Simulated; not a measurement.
# How long does CCSD(T) take for C2H7GeNSi?

C2H7GeNSi has 12 atoms, and is taken here as neutral and with spin multiplicity 1. A run at the CCSD(T)/def2-TZVPP level (281 basis functions) needed 3.6 min, on 4 threads of an Intel Xeon Platinum 8259CL (Cascade Lake).

Neighbour distances include: Ge–N 1.90 Å, Ge–C 1.93 to 2.34 Å, Si–C 1.87 Å, C–N 1.41 Å. Single points, run with an electronic-structure code. Each run used 4 threads of an Intel Xeon Platinum 8259CL (Cascade Lake).

| Method | Basis | Energy (hartree) | Correlation energy (hartree) | HOMO–LUMO gap (eV) | Dipole (D) | Wall time | Notes |
| --- | --- | --- | --- | --- | --- | --- | --- |
| LDA | def2-TZVPP (281 functions) | −2496.16005 | – | 3.77 | – | 1.8 s |  |
| BLYP-D4 | def2-TZVPP (281 functions) | −2501.69147 | – | 3.79 | – | 2.7 s |  |
| B97M-V | def2-TZVPP (281 functions) | −2501.21063 | – | 4.21 | – | 9.0 s |  |
| r²SCAN-D4 | def2-TZVPP (281 functions) | −2501.56426 | – | 4.15 | 1.05 | 6.0 s | also forces |
| HSE06-D4 | def2-TZVPP (281 functions) | −2501.12529 | – | 5.06 | – | 4.9 s |  |
| LC-ωPBE | def2-TZVPP (281 functions) | −2501.22030 | – | 10.66 | – | 4.0 s |  |
| PBE0-D4 | def2-TZVPP (281 functions) | −2501.13952 | – | 5.83 | – | 4.4 s |  |
| PBE-QIDH | def2-TZVPP (281 functions) | −2500.69824 | – | – | – | 8.5 s | 17 frozen orbitals |
| MP2 | def2-QZVPP (540 functions) | −2499.83717 | −1.21447 | – | – | 36 s | 17 frozen orbitals |
| RPA@PBE | def2-TZVPP (281 functions) | −2499.98418 | −1.49799 | – | – | 8.0 s | 17 frozen orbitals |
| CCSD(T) | def2-TZVPP (281 functions) | −2499.55318 | −0.98753 | – | – | 3.6 min | 17 frozen orbitals |

At the same numerical settings on the same kind of machine, PBE-QIDH/def2-TZVPP took about 4.9 times as long as LDA/def2-TZVPP, RPA@PBE/def2-TZVPP about 4.6 times and CCSD(T)/def2-TZVPP about 120 times. No ratio to LDA/def2-TZVPP is drawn for r²SCAN-D4/def2-TZVPP or MP2/def2-QZVPP, since the runs differ in settings.

The CCSD(T)/def2-TZVPP run was launched with `dft run in.yaml --threads 4 --pin off --events-out ev --progress --plain --max-ram 10444MiB`.

Each time is the wall time of a single run on a host shared with other jobs, which makes it rough. The program was a development build of December 2026, and later builds may differ in speed. Unless noted, its times include a search for a lower state from other starts. Results belong to these settings; their convergence is not shown here.
